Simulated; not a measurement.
# GeN3H6Cl at 3 levels of theory: results, times and hardware

GeN3H6Cl (SMILES N[NH][GeH]([NH2])[Cl]) has 11 atoms, and is taken here as neutral and with spin multiplicity 1. A run at the CCSD(T)/def2-SVP level (122 basis functions) finished in 9.0 s, on 2 threads of an AMD EPYC 9R45 (Zen 5). Every run below took under ten seconds.

Neighbour distances include: Ge–Cl 2.19 Å, Ge–N 1.81 to 1.82 Å, N–N 1.40 Å, Ge–H 1.53 Å. Single points, computed with an electronic-structure code. Each one ran with 2 threads of an AMD EPYC 9R45 (Zen 5).

| Method | Basis | Energy (hartree) | Correlation energy (hartree) | Wall time | Notes |
| --- | --- | --- | --- | --- | --- |
| MP2 | def2-TZVPP (267 functions) | −2702.91359 | −1.08371 | 3.9 s | 17 frozen orbitals |
| CCSD(T) | def2-SVP (122 functions) | −2702.13611 | −0.93396 | 9.0 s | 17 frozen orbitals |

No ratio is drawn from the two times, since the runs differ in settings.

Another geometry was used too. Neighbour distances include: Ge–Cl 2.09 Å, Ge–N 1.81 to 1.86 Å, N–N 1.43 Å, Ge–H 1.53 Å. Single point, run with an electronic-structure code. Settings: def2-SVP (122 functions); no search from other starts. r²SCAN-D4 took 1.2 s on 2 threads of an AMD EPYC 9R45 (Zen 5). Result: energy −2704.43362 hartree, HOMO–LUMO gap 5.74 eV.

The CCSD(T)/def2-SVP run was launched with `dft run input.yaml --threads 2 --pin off --max-ram 5220MiB --events-out events.jsonl --progress --plain --runs-dir runs`.

Each time is the wall time of a single run on a host shared with other jobs, which makes it rough. The program was a development build of December 2026, and later builds may differ in speed. Unless noted, its times include a search for a lower state from other starts. Results belong to these settings; their convergence is not shown here.
